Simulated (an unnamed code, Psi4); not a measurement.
# How long does CCSD(T) take for CH5NSSn?

CH5NSSn (SMILES C[S][Sn][NH2]) has 9 atoms, and is taken here as neutral and with spin multiplicity 1. A run at the CCSD(T)/def2-TZVPP level (224 basis functions) took 1.9 min in the unnamed code, on 4 threads of an Arm Neoverse V2.

Neighbour distances include: Sn–S 2.44 Å, Sn–N 2.02 Å, C–S 1.81 Å, N–H 1.01 Å. Single points, run with the unnamed code. Settings: core potential. Each one ran with 4 threads of an Arm Neoverse V2.

| Method | Basis | Energy (hartree) | Correlation energy (hartree) | HOMO–LUMO gap (eV) | Dipole (D) | Wall time | Notes |
| --- | --- | --- | --- | --- | --- | --- | --- |
| LDA | def2-TZVPP (224 functions) | −705.92490 | – | 3.10 | – | 1.1 s |  |
| revPBE-D4 | def2-TZVPP (224 functions) | −708.43636 | – | 3.20 | – | 1.9 s |  |
| B97M-V | def2-TZVPP (224 functions) | −708.35310 | – | 3.53 | – | 8.0 s |  |
| r²SCAN-D4 | def2-TZVPP (224 functions) | −708.46553 | – | 3.50 | 2.34 | 4.2 s | also forces |
| CAM-B3LYP-D4 | def2-TZVPP (224 functions) | −708.41639 | – | 7.10 | – | 2.6 s |  |
| HSE06-D4 | def2-TZVPP (224 functions) | −708.21037 | – | 4.20 | – | 2.7 s |  |
| PBE0-D4 | def2-TZVPP (224 functions) | −708.22494 | – | 4.95 | – | 2.4 s |  |
| B2PLYP | def2-TZVPP (224 functions) | −708.04909 | – | – | – | 4.9 s | 11 frozen orbitals |
| MP2 | def2-QZVPP (416 functions) | −707.36523 | −1.13907 | – | – | 16 s | 11 frozen orbitals |
| RPA@PBE | def2-TZVPP (224 functions) | −707.52596 | −1.37343 | – | – | 6.0 s | 11 frozen orbitals |
| CCSD(T) | def2-TZVPP (224 functions) | −707.15213 | −0.94393 | – | – | 1.9 min | 11 frozen orbitals |

With matching settings and hardware, B2PLYP/def2-TZVPP took about 4.6 times as long as LDA/def2-TZVPP, RPA@PBE/def2-TZVPP about 5.7 times and CCSD(T)/def2-TZVPP about 110 times. No ratio to LDA/def2-TZVPP is drawn for r²SCAN-D4/def2-TZVPP or MP2/def2-QZVPP, since the runs differ in settings.

Neighbour distances include: Sn–S 2.44 Å, Sn–N 2.02 Å, C–S 1.81 Å, N–H 1.01 Å. Single points, computed with Psi4 1.11. Settings: density fitting; core potential. Each run used 2 threads of an Intel Xeon 6975P-C (Granite Rapids).

| Method | Basis | Energy (hartree) | Correlation energy (hartree) | HOMO–LUMO gap (eV) | Dipole (D) | Notes |
| --- | --- | --- | --- | --- | --- | --- |
| PBE-D4 | def2-TZVPP (224 functions) | −708.18043 | – | 3.17 | 2.26 |  |
| r²SCAN-D4 | def2-TZVPP (224 functions) | −708.46577 | – | 3.50 | 2.34 |  |
| B3LYP-D4 | def2-TZVPP (224 functions) | −708.57695 | – | 4.51 | 2.20 |  |
| MP2 | def2-QZVPP (416 functions) | −707.36478 | −1.13878 | – | – | 11 frozen orbitals; density fitting for correlation |
| CCSD(T) | def2-TZVPP (224 functions) | −707.15263 | −0.94457 | – | – | 11 frozen orbitals; density fitting for correlation |

No ratio to PBE-D4/def2-TZVPP is drawn for the higher levels, since the runs differ in settings.

The CCSD(T)/def2-TZVPP (unnamed code) run was launched with `dft run in.yaml --threads 4 --pin off --events-out ev --progress --plain --max-ram 10444MiB`.

Times are wall-clock times, each measured once on a host shared with other jobs, which makes it rough. The unnamed code was a development build of December 2026, and later builds may differ in speed. Unless noted, its times include a search for a lower state from other starts. The results hold for the settings shown, and need not be converged.
